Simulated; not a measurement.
# The cost of calculations on KVO3

The system is a crystal of composition KVO3. A run at the r²SCAN level (10 atoms, 6×6×6 k mesh) took 29 s, on 2 threads of an Arm Neoverse V1. Every run below took under a minute.

Cell: 10 atoms, space group R3m, edges of 5.592 Å, angles of 59°, 12.07 Å³ per atom. Single points with forces, stress and bands on a path, run with an electronic-structure code. Settings: a 6×6×6 k mesh; no spin polarisation. Each run used 2 threads of an Arm Neoverse V1.

| Method | Basis | Gap (eV) | Pressure (GPa) | Largest force (eV/Å) | Wall time |
| --- | --- | --- | --- | --- | --- |
| PBE | PAW, 420 eV | 2.18 | 5.0 | 0.327 | 14 s |
| r²SCAN | PAW, 500 eV | 2.44 | 0.0 | 0.002 | 29 s |

No ratio is drawn from the two times, since the runs differ in settings.

The r²SCAN run was launched with `dft run input.yaml --threads 2 --pin off --max-ram 3686MiB --backend cpu --events-out ev --progress --plain --runs-dir out`.

Each time is the wall time of a single run on a shared host, where other jobs can slow it. The times of the program are those of a development build of December 2026. Gaps are read on the k mesh, which can miss the band edges. The results hold for the settings shown, and need not be converged.
